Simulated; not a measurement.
# Zn5Si14S5: results and run times by method

The system is an interface cell of composition Zn5Si14S5. A run at the HSE06 level (24 atoms, 4×3×1 k mesh) took 2.1 min, on 7 threads of an Arm Neoverse V2. Every run below took under five minutes.

Cell: 24 atoms, edges of 3.787, 5.356 and 23.073 Å, angles of 90°. Single point with forces, populations and analysis of states, computed with an electronic-structure code. Settings: plane waves to 420 eV with PAW; a 4×3×1 k mesh; no spin polarisation. HSE06 took 2.1 min on 7 threads of an Arm Neoverse V2. Result: gap 1.36 eV, largest force 0.263 eV/Å.

Another structure of this composition, at the start: 24 atoms, edges of 3.787, 5.356 and 23.056 Å, angles of 90°. Relaxation of the atoms and part of the cell, computed with an electronic-structure code. Further output: populations. Settings: plane waves to 420 eV with PAW; a 6×4×1 k mesh; no spin polarisation. PBEsol took 54 s on 7 threads of an Arm Neoverse V2. Result: gap 0.65 eV.

The HSE06 run was launched with `dft run in.yaml --threads 7 --pin off --max-ram 13300MiB --runs-dir r --events-out ev --progress --plain`.

Times are wall-clock times, each measured once on a host shared with other jobs, which makes it rough. The times of the program are those of a development build of December 2026. Gaps lie between the cell's highest filled and lowest empty level on the k mesh. The results hold for the settings shown, and need not be converged.
